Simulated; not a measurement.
# CCuP2: results and run times by method

CCuP2 has 4 atoms, and is taken here as neutral and with spin multiplicity 2. A run at the r²SCAN-D4/def2-SVP level (81 basis functions) finished in 9.9 s, on 1 thread of an AMD EPYC 7R43 (Zen 3).

Neighbour distances: Cu–P 2.33 Å, Cu–C 1.99 Å, P–P 2.18 Å, C–P 1.79 Å. Single points, computed with an electronic-structure code. Settings: unrestricted. Each run used 1 thread of an AMD EPYC 7R43 (Zen 3).

| Method | Basis | Energy (hartree) | Wall time | Notes |
| --- | --- | --- | --- | --- |
| r²SCAN-D4 | def2-SVP (81 functions) | −2360.65156 | 9.9 s | no search from other starts |
| HF | STO-3G (41 functions) | −2331.61174 | 28 s |  |

No cost ratio is given, since the runs differ in settings. ⟨S²⟩ of the unrestricted determinant reaches 2.83, against 0.75 for a pure spin state.

The r²SCAN-D4/def2-SVP run was launched with `dft run input.yaml --threads 1 --pin off --max-ram 2610MiB --events-out events.jsonl --progress --plain --runs-dir runs`.

Times are wall-clock times, each measured once on a host shared with other jobs, which makes it rough. The times of the program are those of a development build of December 2026. Unless noted, its times include a search for a lower state from other starts. The results hold for the settings shown, and need not be converged.
